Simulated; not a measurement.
Timings for Si11: PBE, RPA@PBE and more

Si11 has 11 atoms, and is taken here with a charge of +1 and with spin multiplicity 2. A run at the RPA@PBE/def2-SVP level (198 basis functions) finished in 4.7 s, on 4 threads of an AMD EPYC 9R45 (Zen 5), building on an earlier run.

Neighbour distances: Si–Si 2.27 to 2.69 Å. Single points, computed with an electronic-structure code. Settings: unrestricted; no search from other starts. Each run used 4 threads of an AMD EPYC 9R45 (Zen 5).

Method     Basis                     Energy (hartree)  Correlation energy (hartree)  Wall time  Notes
BLYP-D4    def2-SVP (198 functions)  −3183.18727       –                             3.8 s      started from an earlier run
PBE-D4     def2-SVP (198 functions)  −3181.62403       –                             3.7 s      started from an earlier run
r²SCAN-D4  def2-SVP (198 functions)  −3182.87830       –                             10 s       started from an earlier run
HF         6-31G (143 functions)     −3177.28113       –                             3.2 s
B3LYP-D4   6-31G (143 functions)     −3183.89933       –                             5.0 s
PBE0-D4    def2-SVP (198 functions)  −3181.86074       –                             9.0 s      started from an earlier run; also forces
PBE-QIDH   def2-SVP (198 functions)  −3180.76759       –                             10 s       55 frozen orbitals; started from an earlier run
MP2        def2-SVP (198 functions)  −3177.85041       −1.08537                      8.0 s      55 frozen orbitals; started from an earlier run
RPA@PBE    def2-SVP (198 functions)  −3178.35968       −1.69417                      4.7 s      55 frozen orbitals; started from an earlier run

On like hardware and at like settings, B3LYP-D4/6-31G took about 1.5 times as long as HF/6-31G. No ratio to HF/6-31G is drawn for the other higher levels, since the runs differ in settings. ⟨S²⟩ of the unrestricted determinant reaches 1.28, against 0.75 for a pure spin state.

The RPA@PBE/def2-SVP run was launched with:
    dft run in.yaml --threads 4 --pin off --events-out ev --progress --plain --max-ram 6963MiB

Times are wall-clock times, each measured once on a host shared with other jobs, which makes it rough. The times of the program are those of a development build of December 2026. Results belong to these settings; their convergence is not shown here.
